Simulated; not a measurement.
# The cost of calculations on C2H6BO

C2H6BO has 10 atoms, and is taken here with a charge of +1 and with spin multiplicity 1. A run at the CCSD(T)/def2-TZVPP level (208 basis functions) finished in 92 s, on 2 threads of an Arm Neoverse V2. Every run below took under five minutes.

Neighbour distances include: B–O 1.55 Å, C–C 1.37 Å, B–C 1.78 Å, O–H 0.97 to 0.98 Å. Single points, computed with an electronic-structure code. Settings: def2-TZVPP (208 functions). Hardware for each run: 2 threads of an Arm Neoverse V2.

| Method | Energy (hartree) | Correlation energy (hartree) | HOMO–LUMO gap (eV) | Wall time | Notes |
| --- | --- | --- | --- | --- | --- |
| PBE-D4 | −179.31978 | – | – | 2.4 s |  |
| r²SCAN-D4 | −179.43995 | – | – | 5.0 s |  |
| B3LYP-D4 | −179.56126 | – | – | 2.8 s |  |
| PBE0-D4 | −179.32748 | – | 3.11 | 3.1 s |  |
| ωB97M-V | −179.45576 | – | – | 9.0 s |  |
| CCSD(T) | −179.17475 | −0.74028 | – | 92 s | 4 frozen orbitals |

On like hardware and at like settings, r²SCAN-D4 took about 2.1 times as long as PBE-D4, ωB97M-V about 3.8 times and CCSD(T) about 38 times.

The CCSD(T) run was launched with `dft run in.yaml --threads 2 --pin off --events-out ev --progress --plain --max-ram 4352MiB`.

Times are wall-clock times, each measured once on a shared host, where other jobs can slow it. The program was a development build of December 2026, and later builds may differ in speed. Unless noted, its times include a search for a lower state from other starts. Results belong to these settings; their convergence is not shown here.
